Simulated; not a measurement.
What r²SCAN and CCSD(T) cost for C3H9ISi

C3H9ISi (SMILES CC[SiH](C)I) has 14 atoms, and is taken here as neutral and with spin multiplicity 1. A run at the CCSD(T)/def2-SVP level (131 basis functions) took 75 s, on 2 threads of an Intel Xeon at 2.5 GHz (Skylake/Cascade Lake).

Neighbour distances include: Si–I 2.47 Å, Si–C 1.87 to 1.88 Å, C–C 1.52 Å, Si–H 1.49 Å. Single points, run with an electronic-structure code. Settings: core potential. Each one ran with 2 threads of an Intel Xeon at 2.5 GHz (Skylake/Cascade Lake).

Method   Basis                       Energy (hartree)  Correlation energy (hartree)  HOMO–LUMO gap (eV)  Dipole (D)  Wall time  Notes
PBE0     def2-SVPD (191 functions)   −706.56623        –                             7.09                2.41        23 s       also forces
MP2      def2-TZVPP (311 functions)  −705.71569        −1.15686                      –                   –           44 s       12 frozen orbitals
CCSD(T)  def2-SVP (131 functions)    −705.05670        −0.74056                      –                   –           75 s       12 frozen orbitals

No ratio to PBE0/def2-SVPD is drawn for MP2/def2-TZVPP or CCSD(T)/def2-SVP, since the runs differ in settings.

Another geometry was used too. Neighbour distances include: Si–I 2.48 Å, Si–C 1.89 to 1.90 Å, C–C 1.52 Å, Si–H 1.46 Å. Single point, run with an electronic-structure code. Settings: def2-SVP (131 functions); no search from other starts; core potential. r²SCAN-D4 took 5.1 s on 2 threads of an Intel Xeon at 2.5 GHz (Skylake/Cascade Lake). Result: energy −706.82400 hartree.

The CCSD(T)/def2-SVP run was launched with:
    dft run input.yaml --threads 2 --pin off --max-ram 4350MiB --events-out events.jsonl --progress --plain --runs-dir runs

Each time is the wall time of a single run on a host shared with other jobs, which makes it rough. The times of the program are those of a development build of December 2026. Unless noted, its times include a search for a lower state from other starts. Results belong to these settings; their convergence is not shown here.
